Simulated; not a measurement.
# The cost of calculations on Hf32O62

The system is a supercell of composition Hf32O62. A run at the HSE06 level (94 atoms, 1×1×1 shifted k mesh) finished in 50 s, on one NVIDIA GB200 GPU and 8 threads of an Arm Neoverse V2. Every run below took under a minute.

Cell: 94 atoms, edges of 10.457, 10.035 and 10.083 Å, angles of 90°, 11.26 Å³ per atom. Single point with forces, populations and analysis of states, computed with an electronic-structure code. Settings: plane waves to 420 eV with PAW; a 1×1×1 shifted k mesh; no spin polarisation; symmetry off. HSE06 took 50 s on one NVIDIA GB200 GPU and 8 threads of an Arm Neoverse V2. Result: gap 2.16 eV, largest force 0.231 eV/Å.

Starting cell: 94 atoms, edges of 10.457, 10.035 and 10.083 Å, angles of 90°, 11.26 Å³ per atom. Its atoms' positions may differ from those above. Relaxation of the atoms, run with an electronic-structure code. Further output: populations. Settings: plane waves to 420 eV with PAW; a 1×1×1 shifted k mesh; no spin polarisation; symmetry off. PBEsol took 8.3 s on one NVIDIA GB200 GPU and 8 threads of an Arm Neoverse V2. Result: gap 1.32 eV.

The HSE06 run was launched with `dft run in.yaml --threads 8 --pin off --max-ram 118750MiB --runs-dir r --events-out ev --progress --plain --backend cuda --devices 0, --max-vram 170GiB`.

Each time is the wall time of a single run on a shared host, where other jobs can slow it. Other jobs may have used the GPU too. The times of the program are those of a development build of December 2026. Gaps lie between the cell's highest filled and lowest empty level on the k mesh. The results hold for the settings shown, and need not be converged.
